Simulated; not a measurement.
# CH5GeLi: results and run times by method

CH5GeLi (SMILES [Li][CH2][GeH3]) has 8 atoms, and is taken here as neutral and with spin multiplicity 1. A run at the CCSD(T)/def2-TZVPP level (168 basis functions) needed 35 s, on 2 threads of an Intel Xeon Platinum 8488C (Sapphire Rapids). Every run below took under a minute.

Neighbour distances: Ge–C 1.93 Å, Li–C 1.96 Å, Ge–H 1.56 Å, C–H 1.10 Å. Single points, computed with an electronic-structure code. Settings: def2-TZVPP (168 functions). Each one ran with 2 threads of an Intel Xeon Platinum 8488C (Sapphire Rapids).

| Method | Energy (hartree) | Correlation energy (hartree) | HOMO–LUMO gap (eV) | Wall time | Notes |
| --- | --- | --- | --- | --- | --- |
| PBE-D4 | −2125.21798 | – | – | 1.9 s |  |
| r²SCAN-D4 | −2125.57826 | – | – | 3.0 s |  |
| B3LYP-D4 | −2125.68811 | – | – | 2.2 s |  |
| PBE0-D4 | −2125.28714 | – | 4.30 | 2.2 s |  |
| ωB97M-V | −2125.45884 | – | – | 6.5 s |  |
| CCSD(T) | −2124.11511 | −0.54266 | – | 35 s | 10 frozen orbitals |

At the same numerical settings on the same kind of machine, r²SCAN-D4 took about 1.6 times as long as PBE-D4, ωB97M-V about 3.5 times and CCSD(T) about 19 times.

The CCSD(T) run was launched with `dft run in.yaml --threads 2 --pin off --events-out ev --progress --plain --max-ram 4352MiB`.

Times are wall-clock times, each measured once on a shared host, where other jobs can slow it. The program was a development build of December 2026, and later builds may differ in speed. Unless noted, its times include a search for a lower state from other starts. The results hold for the settings shown, and need not be converged.
